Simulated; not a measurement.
# How long does r²SCAN take for CBrGeLi?

CBrGeLi has 4 atoms, and is taken here as neutral and with spin multiplicity 1. A run at the r²SCAN-D4/def2-SVP level (87 basis functions) needed 10 s, on 1 thread of an AMD EPYC (Zen 3). Every run below took under a minute.

Neighbour distances: C–Br 1.97 Å, Ge–C 1.75 Å, Li–Br 2.55 Å, Li–C 1.92 Å. Single points, computed with an electronic-structure code. Each one ran with 1 thread of an AMD EPYC (Zen 3).

| Method | Basis | Energy (hartree) | Wall time | Notes |
| --- | --- | --- | --- | --- |
| r²SCAN-D4 | def2-SVP (87 functions) | −4696.08937 | 10 s | no search from other starts |
| HF | STO-3G (46 functions) | −4641.08721 | 2.6 s |  |

No cost ratio is given, since the runs differ in settings. A busy host probably lengthened the runs of r²SCAN-D4/def2-SVP and HF/STO-3G.

The r²SCAN-D4/def2-SVP run was launched with `dft run input.yaml --threads 1 --pin off --max-ram 2610MiB --events-out events.jsonl --progress --plain --runs-dir runs`.

Times are wall-clock times, each measured once on a host shared with other jobs, which makes it rough. The program was a development build of December 2026, and later builds may differ in speed. Unless noted, its times include a search for a lower state from other starts. Results belong to these settings; their convergence is not shown here.
